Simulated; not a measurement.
# Timings for AlSiNH2F: HF and r²SCAN

AlSiNH2F (SMILES [F][Al][N]=[SiH2]) has 6 atoms, and is taken here as neutral and with spin multiplicity 2. A run at the r²SCAN-D4/def2-SVP level (74 basis functions) took 6.0 s, on 1 thread of an Intel Xeon at 2.5 GHz (Skylake/Cascade Lake). Every run below took under ten seconds.

Neighbour distances: Al–F 1.68 Å, Si–N 1.62 Å, Al–N 1.80 Å, Si–H 1.46 Å. Single points, computed with an electronic-structure code. Settings: unrestricted. Each run used 1 thread of an Intel Xeon at 2.5 GHz (Skylake/Cascade Lake).

| Method | Basis | Energy (hartree) | Wall time | Notes |
| --- | --- | --- | --- | --- |
| r²SCAN-D4 | def2-SVP (74 functions) | −687.32857 | 6.0 s | no search from other starts |
| HF | STO-3G (30 functions) | −677.46905 | 1.7 s |  |

No cost ratio is given, since the runs differ in settings. ⟨S²⟩ of the unrestricted determinant reaches 1.30, against 0.75 for a pure spin state.

The r²SCAN-D4/def2-SVP run was launched with `dft run input.yaml --threads 1 --pin off --max-ram 2610MiB --events-out events.jsonl --progress --plain --runs-dir runs`.

Each time is the wall time of a single run on a shared host, where other jobs can slow it. The program was a development build of December 2026, and later builds may differ in speed. Unless noted, its times include a search for a lower state from other starts. The results hold for the settings shown, and need not be converged.
